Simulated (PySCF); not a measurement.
# Timings for C3H7S: PBE, HSE06 and more

C3H7S (SMILES CC[CH]S) has 11 atoms, and is taken here as neutral and with spin multiplicity 2. A run at the HSE06/def2-TZVP level (172 basis functions) finished in 20 s in PySCF, on 1 thread of an Arm Neoverse V1. Every run below took under a minute.

Neighbour distances: C–S 1.73 Å, C–C 1.49 to 1.52 Å, S–H 1.35 Å, C–H 1.09 to 1.11 Å. Single points, run with PySCF 2.14.0 (with in-house routines). Settings: def2-TZVP (172 functions); unrestricted; density fitting. Hardware for each run: 1 thread of an Arm Neoverse V1.
- OPBE: 15 s; energy −516.65568 hartree, dipole 1.24 D
- PBE-D3(BJ): 14 s; energy −516.39315 hartree, dipole 1.17 D
- B97-2: 10 s; energy −516.71317 hartree, dipole 1.24 D
- HSE06: 20 s; energy −516.46687 hartree, dipole 1.27 D
- PBE0-D3(BJ): 11 s; energy −516.44641 hartree, dipole 1.27 D

With matching settings and hardware, PBE0-D3(BJ) took about 0.76 times as long as PBE-D3(BJ). A ratio under one can come from fewer iterations or a quieter host.

Each time is the wall time of a single run on a shared host, where other jobs can slow it. The results hold for the settings shown, and need not be converged.
